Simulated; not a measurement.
# How long does PBE0 take for Nb3S3?

Nb3S3 has 6 atoms, and is taken here with a charge of −1 and with spin multiplicity 3, which need not be its ground state. A run at the PBE0-D4/def2-TZVPD level (258 basis functions) took 34 s, on 4 threads of an Intel Xeon 6975P-C (Granite Rapids). Every run below took under a minute.

Neighbour distances: Nb–Nb 2.38 to 2.89 Å, Nb–S 2.31 to 2.56 Å. Single points, computed with an electronic-structure code. Settings: def2-TZVPD (258 functions); unrestricted; no search from other starts; core potential. Each one ran with 4 threads of an Intel Xeon 6975P-C (Granite Rapids).

| Method | Energy (hartree) | Wall time | Notes |
| --- | --- | --- | --- |
| PBE-D4 | −1365.42549 | 6.5 s | started from an earlier run |
| r²SCAN-D4 | −1365.84641 | 14 s | started from an earlier run |
| PBE0-D4 | −1365.37066 | 34 s |  |

No ratio to PBE-D4 is drawn for r²SCAN-D4 or PBE0-D4, because of different settings or a start from an earlier run. ⟨S²⟩ of the unrestricted determinant reaches 2.17, against 2.00 for a pure spin state.

The PBE0-D4 run was launched with `dft run in.yaml --threads 4 --pin off --events-out ev --progress --plain --max-ram 4787MiB`.

Times are wall-clock times, each measured once on a host shared with other jobs, which makes it rough. The times of the program are those of a development build of December 2026. Results belong to these settings; their convergence is not shown here.
